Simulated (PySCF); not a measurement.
# The cost of calculations on C7H9S

C7H9S (SMILES CC#CC1(C)CC1[S-]) has 17 atoms, and is taken here with a charge of −1 and with spin multiplicity 1. An NMR calculation at the PBE0/pcSseg-1 level (188 basis functions) finished in 25 s in PySCF, on 1 thread of an Arm Neoverse V2. Every run below took under a minute.

Neighbour distances: C–S 1.76 Å, C–C 1.20 to 1.53 Å, C–H 1.08 to 1.09 Å. NMR calculations, run with PySCF 2.14.0 (with in-house routines). Settings: density fitting. Hardware for each run: 1 thread of an Arm Neoverse V2.

| Method | Basis | Mean C shielding (ppm) | Mean H shielding (ppm) | HOMO–LUMO gap (eV) | Wall time | Notes |
| --- | --- | --- | --- | --- | --- | --- |
| B97-D | 3-21G (94 functions) | 167.9 | 31.84 | 4.08 | 9.2 s | continuum solvent, chloroform |
| PBE0 | pcSseg-1 (188 functions) | 142.9 | 30.40 | 4.32 | 25 s |  |

No ratio is drawn from the two times, since the runs differ in settings.

Times are wall-clock times, each measured once on a host shared with other jobs, which makes it rough. Results belong to these settings; their convergence is not shown here.
